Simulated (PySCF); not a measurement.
# TaHF4: results and run times by method

TaHF4 has 6 atoms, and is taken here as neutral and with spin multiplicity 1. A run at the CCSD(T)/def2-TZVPP level (194 basis functions) finished in 16 min in PySCF, on 2 threads of an Intel Xeon Platinum 8488C (Sapphire Rapids).

Neighbour distances: Ta–F 1.85 to 1.87 Å, Ta–H 1.75 Å. Single points, computed with PySCF 2.14.0. Settings: def2-TZVPP (194 functions); density fitting; core potential. Each one ran with 2 threads of an Intel Xeon Platinum 8488C (Sapphire Rapids).

| Method | Energy (hartree) | Correlation energy (hartree) | HOMO–LUMO gap (eV) | Dipole (D) | Wall time | Notes |
| --- | --- | --- | --- | --- | --- | --- |
| PBE-D4 | −457.11964 | – | 5.24 | 0.28 | 9.0 s |  |
| SVWN5 | −454.83322 | – | 5.06 | 0.17 | 6.6 s |  |
| r²SCAN-D4 | −457.33236 | – | 5.77 | 0.27 | 15 s |  |
| B3LYP-D4 | −457.48259 | – | 7.18 | 0.18 | 7.2 s |  |
| PBE0-D4 | −457.05918 | – | 7.65 | 0.17 | 6.9 s |  |
| ωB97M-V | −457.27034 | – | 12.28 | 0.23 | 40 s |  |
| B2PLYP | −457.13741 | – | – | – | 8.1 s | 4 frozen orbitals |
| MP2 | −456.58789 | −1.40709 | – | – | 2.8 s | 4 frozen orbitals |
| CCSD(T) | −456.62523 | −1.44443 | – | – | 16 min | 4 frozen orbitals |

On like hardware and at like settings, ωB97M-V took about 4.4 times as long as PBE-D4, B2PLYP about 0.90 times and CCSD(T) about 110 times. A ratio under one can come from fewer iterations or a quieter host. No ratio to PBE-D4 is drawn for MP2, because of a very short run. MP2 gives 97 % of the correlation energy of CCSD(T).

The CCSD(T) run was launched with `python input.py`.

Times are wall-clock times, each measured once on a shared host, where other jobs can slow it. Results belong to these settings; their convergence is not shown here.
